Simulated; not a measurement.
# The cost of calculations on Hf32SiO63

The system is a supercell of composition Hf32SiO63 with a charge of −1 per cell. A run at the HSE06 level (96 atoms, 1×1×1 shifted k mesh) finished in 2.9 min, on one NVIDIA GB300 GPU and 8 threads of an Arm Neoverse V2.

Cell: 96 atoms, edges of 10.192, 10.353 and 10.541 Å, angles of 90°, 99.6° and 90°, 11.42 Å³ per atom. Single points with forces, populations and analysis of states, computed with an electronic-structure code. Settings: a 1×1×1 shifted k mesh; spin-polarised; symmetry off.
- PBE (plane waves to 420 eV with PAW): 19 s on one NVIDIA H100 GPU and 4 threads of an AMD EPYC 7R13 (Zen 3); gap 0.73 eV, largest force 0.206 eV/Å, net moment 1.00 μB
- r²SCAN (plane waves to 500 eV with PAW): 17 s on one NVIDIA GB300 GPU and 8 threads of an Arm Neoverse V2; gap 1.13 eV, largest force 0.268 eV/Å, net moment 1.00 μB
- HSE06 (plane waves to 420 eV with PAW): 2.9 min on one NVIDIA GB300 GPU and 8 threads of an Arm Neoverse V2; gap 1.65 eV, largest force 0.317 eV/Å, net moment 1.00 μB
- PBE0 (plane waves to 420 eV with PAW): 4.0 min on one NVIDIA H100 GPU and 4 threads of an AMD EPYC 7R13 (Zen 3); gap 2.38 eV, largest force 0.344 eV/Å, net moment 1.00 μB

No ratio to PBE is drawn for r²SCAN, HSE06 or PBE0, because of different hardware or settings or searches for a lower state. The gap is 0.92 eV wider with HSE06 than with PBE.

The HSE06 run was launched with `dft run in.yaml --threads 8 --pin off --max-ram 118750MiB --runs-dir r --events-out ev --progress --plain --backend cuda --devices 0,`.

Each time is the wall time of a single run on a shared host, where other jobs can slow it. Other jobs may have used the GPU too. The program was a development build of December 2026, and later builds may differ in speed. With spin, its times can include a search for a lower state. Gaps lie between the cell's highest filled and lowest empty level on the k mesh. The results hold for the settings shown, and need not be converged.
